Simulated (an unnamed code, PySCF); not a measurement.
# What CCSD(T) cost for C3H10BN

C3H10BN (SMILES BNC(C)C) has 15 atoms, and is taken here as neutral and with spin multiplicity 1. A run at the CCSD(T)/def2-TZVPP level (295 basis functions) took 11 min in the unnamed code, on 4 threads of an Arm Neoverse V2.

Neighbour distances include: C–N 1.45 Å, B–N 1.38 Å, C–C 1.52 Å, N–H 1.01 Å. Single points, run with the unnamed code. Each one ran with 4 threads of an Arm Neoverse V2.

| Method | Basis | Energy (hartree) | Correlation energy (hartree) | HOMO–LUMO gap (eV) | Dipole (D) | Wall time | Notes |
| --- | --- | --- | --- | --- | --- | --- | --- |
| LDA | def2-TZVPP (295 functions) | −198.15906 | – | 5.85 | – | 1.2 s |  |
| revPBE-D4 | def2-TZVPP (295 functions) | −200.01520 | – | 5.93 | – | 2.3 s |  |
| B97M-V | def2-TZVPP (295 functions) | −200.05308 | – | 6.46 | – | 8.5 s |  |
| r²SCAN-D4 | def2-TZVPP (295 functions) | −199.92317 | – | 6.48 | 2.17 | 4.7 s | also forces |
| BHLYP-D4 | def2-TZVPP (295 functions) | −199.93854 | – | 10.17 | – | 2.8 s |  |
| HSE06-D4 | def2-TZVPP (295 functions) | −199.79177 | – | 7.32 | – | 2.9 s |  |
| PBE0-D4 | def2-TZVPP (295 functions) | −199.80519 | – | 8.10 | – | 2.7 s |  |
| PBE-QIDH | def2-TZVPP (295 functions) | −199.77194 | – | – | – | 5.5 s | 5 frozen orbitals |
| MP2 | def2-QZVPP (585 functions) | −199.58321 | −0.90301 | – | – | 27 s | 5 frozen orbitals |
| RPA@PBE | def2-TZVPP (295 functions) | −200.06237 | −1.43977 | – | – | 5.5 s | 5 frozen orbitals |
| CCSD(T) | def2-TZVPP (295 functions) | −199.60798 | −0.93753 | – | – | 11 min | 5 frozen orbitals |

On like hardware and at like settings, PBE-QIDH/def2-TZVPP took about 4.4 times as long as LDA/def2-TZVPP, RPA@PBE/def2-TZVPP about 4.4 times and CCSD(T)/def2-TZVPP about 510 times. No ratio to LDA/def2-TZVPP is drawn for r²SCAN-D4/def2-TZVPP or MP2/def2-QZVPP, since the runs differ in settings.

Another geometry was used too. Neighbour distances include: C–N 1.45 Å, B–N 1.39 Å, C–C 1.52 Å, N–H 1.02 Å. NMR calculations, run with PySCF 2.14.0 (with in-house routines). Settings: pcSseg-1 (135 functions); density fitting. Each one ran with 1 thread of an Arm Neoverse V1.

| Method | Mean C shielding (ppm) | Mean H shielding (ppm) | HOMO–LUMO gap (eV) |
| --- | --- | --- | --- |
| PBE | 142.1 | 28.77 | 6.00 |
| B3LYP | 141.4 | 29.03 | 7.77 |

The CCSD(T)/def2-TZVPP run was launched with `dft run in.yaml --threads 4 --pin off --events-out ev --progress --plain --max-ram 10444MiB`.

Times are wall-clock times, each measured once on a host shared with other jobs, which makes it rough. The times of the unnamed code are those of a development build of December 2026. Unless noted, its times include a search for a lower state from other starts. Results belong to these settings; their convergence is not shown here.
